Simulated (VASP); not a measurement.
KGeS3: results and run times by method

The system is a crystal of composition KGeS3. A run at the PBE0 level (5 atoms, 2×2×2 k mesh) needed 4.5 min in VASP, with 1 MPI rank on an Intel Xeon Platinum 8375C (Ice Lake).

Cell: 5 atoms, space group Pm-3m, edges of 5.130 Å, angles of 90°, 27.00 Å³ per atom. Single points with fields on a grid, run with VASP 6.6.1. Settings: no spin polarisation.

Method  Basis                        k mesh  Gap (eV)  Pressure (GPa)  Wall time  Hardware
PBE     PAW (Ge_d, K_sv, S), 500 eV  7×7×7   none      −4.8            45 s       1 MPI rank, AMD EPYC (Zen 5)
PBE0    PAW (Ge_d, K_sv, S), 410 eV  2×2×2   none      −8.4            4.5 min    1 MPI rank, Intel Xeon Platinum 8375C (Ice Lake)

No cost ratio is given, since the runs differ in hardware and settings. The time of PBE0 includes a first step with PBE, which took 16 s.

Each step of the PBE0 run was launched with:
    mpirun -np 1 vasp_std > vasp.out

Times are wall-clock times, each measured once on a shared host, where other jobs can slow it. The 2×2×2 mesh is coarse, and a denser one would cost more. The results hold for the settings shown, and need not be converged.
